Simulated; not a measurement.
# What PBE and CCSD(T) cost for CrF2

CrF2 has 3 atoms, and is taken here with a charge of +1 and with spin multiplicity 4, which need not be its ground state. A run at the CCSD(T)/def2-TZVPP level (126 basis functions) needed 16 s, on 2 threads of an Arm Neoverse V2, building on an earlier run. Every run below took under a minute.

Neighbour distances: Cr–F 1.78 Å. Single points, computed with an electronic-structure code. Settings: unrestricted; no search from other starts; started from an earlier run. Each one ran with 2 threads of an Arm Neoverse V2.

| Method | Basis | Energy (hartree) | Correlation energy (hartree) | Wall time | Notes |
| --- | --- | --- | --- | --- | --- |
| BLYP-D4 | def2-TZVP (107 functions) | −1244.02227 | – | 3.6 s |  |
| PBE-D4 | def2-TZVP (107 functions) | −1243.56513 | – | 1.9 s |  |
| r²SCAN-D4 | def2-TZVP (107 functions) | −1243.86867 | – | 8.0 s |  |
| HF | def2-TZVP (107 functions) | −1242.00944 | – | 1.8 s |  |
| BHLYP-D4 | def2-TZVP (107 functions) | −1243.84368 | – | 6.0 s |  |
| LC-ωPBE | def2-TZVP (107 functions) | −1243.65975 | – | 4.2 s |  |
| ωB97M-V | def2-TZVP (107 functions) | −1243.84009 | – | 20 s |  |
| CCSD(T) | def2-TZVPP (126 functions) | −1242.98989 | −0.97200 | 16 s | 7 frozen orbitals |

No ratio to PBE-D4/def2-TZVP is drawn for the higher levels, because of different settings or a start from an earlier run.

The CCSD(T)/def2-TZVPP run was launched with `dft run in.yaml --threads 2 --pin off --events-out ev --progress --plain --max-ram 4352MiB`.

Times are wall-clock times, each measured once on a host shared with other jobs, which makes it rough. The times of the program are those of a development build of December 2026. The results hold for the settings shown, and need not be converged.
